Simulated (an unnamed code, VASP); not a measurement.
# InBiS3: PBEsol and r²SCAN

The system is a crystal of composition InBiS3. A relaxation of cell and atoms at the r²SCAN+rVV10 level (10 atoms, 4×4×4 k mesh) took 67 s in the unnamed code, on 4 threads of an Arm Neoverse V2.

Starting cell: 10 atoms, space group R3c, edges of 7.156 Å, angles of 57.6°, 24.46 Å³ per atom. Relaxation of cell and atoms, run with the unnamed code. Further output: fields on a grid. Settings: plane waves to 500 eV with PAW; a 4×4×4 k mesh; no spin polarisation. r²SCAN+rVV10 took 67 s on 4 threads of an Arm Neoverse V2. Result: relaxed volume 24.61 Å³/atom, gap 1.61 eV.

The cell is the same as at the start above. Single point with forces and stress, run with VASP 6.6.1. Settings: plane waves to 500 eV with PAW (Bi_d, In_d, S); a 4×4×4 k mesh; no spin polarisation. PBEsol result: gap 1.37 eV, pressure 0.0 GPa.

The r²SCAN+rVV10 run was launched with `dft run input.yaml --threads 4 --pin off --max-ram 4608MiB --backend cpu --events-out ev --progress --plain --runs-dir out`.

Times are wall-clock times, each measured once on a shared host, where other jobs can slow it. The times of the unnamed code are those of a development build of December 2026. Gaps are read on the k mesh, which can miss the band edges. Results belong to these settings; their convergence is not shown here.
